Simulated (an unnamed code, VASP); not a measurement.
# The cost of calculations on CsBr

The system is a slab of composition CsBr. A run at the HSE06 level (2 atoms, 6×6×1 k mesh) took 68 s in the unnamed code, on one NVIDIA H100 GPU and 2 threads of an AMD EPYC 7R13 (Zen 3).

Cell: 2 atoms, edges of 5.997, 5.997 and 24.600 Å, angles of 90°, 90° and 120°. Single points with forces, stress and bands on a path, run with the unnamed code. Settings: a 6×6×1 k mesh; no spin polarisation.

| Method | Basis | Gap (eV) | Wall time | Hardware | Notes |
| --- | --- | --- | --- | --- | --- |
| PBE | PAW, 420 eV | 4.11 | 7.1 s | 2 threads, Arm Neoverse V1 |  |
| r²SCAN | PAW, 500 eV | 4.89 | 14 s | 2 threads, AMD EPYC 7R13 (Zen 3) |  |
| HF | PAW, 420 eV | 9.54 | 59 s | 1 × NVIDIA H100 + 2 threads, AMD EPYC 7R13 (Zen 3) | also fields on a grid |
| HSE06 | PAW, 420 eV | 5.12 | 68 s | 1 × NVIDIA H100 + 2 threads, AMD EPYC 7R13 (Zen 3) |  |
| PBE0 | PAW, 420 eV | 5.81 | 87 s | 1 × NVIDIA H100 + 2 threads, AMD EPYC 7R13 (Zen 3) |  |

No ratio to PBE is drawn for r²SCAN, HSE06 or PBE0, since the runs differ in hardware or settings. From PBE to HSE06 the gap goes from 4.11 to 5.12 eV.

The cell is the same as above. Single points with forces and stress, run with VASP 6.6.1. Settings: a 6×6×1 k mesh; no spin polarisation.

| Method | Basis | Gap (eV) | Hardware | Notes |
| --- | --- | --- | --- | --- |
| PBE | PAW (Br, Cs_sv), 400 eV | 4.10 | 1 MPI rank, Intel Xeon 6975P-C (Granite Rapids) |  |
| r²SCAN | PAW (Br, Cs_sv), 440 eV | 4.89 | 1 MPI rank, Intel Xeon 6975P-C (Granite Rapids) | also fields on a grid |
| HF | PAW (Br, Cs_sv), 400 eV | 9.42 | 1 MPI rank, Intel Xeon |  |
| PBE0 | PAW (Br, Cs_sv), 400 eV | 5.79 | 1 MPI rank, Intel Xeon Platinum 8481C (Sapphire Rapids) |  |

From PBE to PBE0 the gap goes from 4.10 to 5.79 eV.

The starting cell is the same as above. Relaxations of the atoms and part of the cell, run with the unnamed code. Settings: plane waves to 420 eV with PAW; a 6×6×1 k mesh; no spin polarisation. Each run used one NVIDIA H100 GPU and 2 threads of an AMD EPYC 7R13 (Zen 3).

| Method | Gap (eV) | Wall time |
| --- | --- | --- |
| LDA | 4.13 | 27 s |
| HSE06 | 5.12 | 2.8 min |

No cost ratio is given, because of possibly different numbers of steps. From LDA to HSE06 the gap goes from 4.13 to 5.12 eV.

Each step of the PBE0 (VASP) run was launched with `mpirun -np 1 vasp_std > vasp.out`.

Each time is the wall time of a single run on a shared host, where other jobs can slow it. Other jobs may have used the GPU too. The times of the unnamed code are those of a development build of December 2026. Gaps lie between the cell's highest filled and lowest empty level on the k mesh. Results belong to these settings; their convergence is not shown here.
